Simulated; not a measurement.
# C5H3FO2Se at 3 levels of theory: results, times and hardware

C5H3FO2Se (SMILES O=C(O)c1[se]ccc1F) has 12 atoms, and is taken here as neutral and with spin multiplicity 1. A run at the CCSD(T)/def2-SVP level (159 basis functions) needed 1.7 min, on 4 threads of an Arm Neoverse V1. Every run below took under five minutes.

Neighbour distances include: C–Se 1.85 to 1.87 Å, C–F 1.32 Å, C–O 1.20 to 1.35 Å, C–C 1.37 to 1.46 Å. Single points, run with an electronic-structure code. Hardware for each run: 4 threads of an Arm Neoverse V1.
- MP2 (def2-TZVPP, 338 functions; 17 frozen orbitals): 17 s; energy −2842.01623 hartree, correlation energy −1.75809 hartree
- CCSD(T) (def2-SVP, 159 functions; 17 frozen orbitals): 1.7 min; energy −2840.93164 hartree, correlation energy −1.49368 hartree

No ratio is drawn from the two times, since the runs differ in settings.

Another geometry was used too. Neighbour distances include: C–Se 1.85 to 1.86 Å, C–F 1.33 Å, C–O 1.20 to 1.35 Å, C–C 1.36 to 1.45 Å. Single point, run with an electronic-structure code. Settings: def2-SVP (159 functions); no search from other starts. r²SCAN-D4 took 3.3 s on 4 threads of an Arm Neoverse V1. Result: energy −2843.32945 hartree.

The CCSD(T)/def2-SVP run was launched with `dft run input.yaml --threads 4 --pin off --max-ram 7830MiB --events-out events.jsonl --progress --plain --runs-dir runs`.

Times are wall-clock times, each measured once on a shared host, where other jobs can slow it. The times of the program are those of a development build of December 2026. Unless noted, its times include a search for a lower state from other starts. The results hold for the settings shown, and need not be converged.
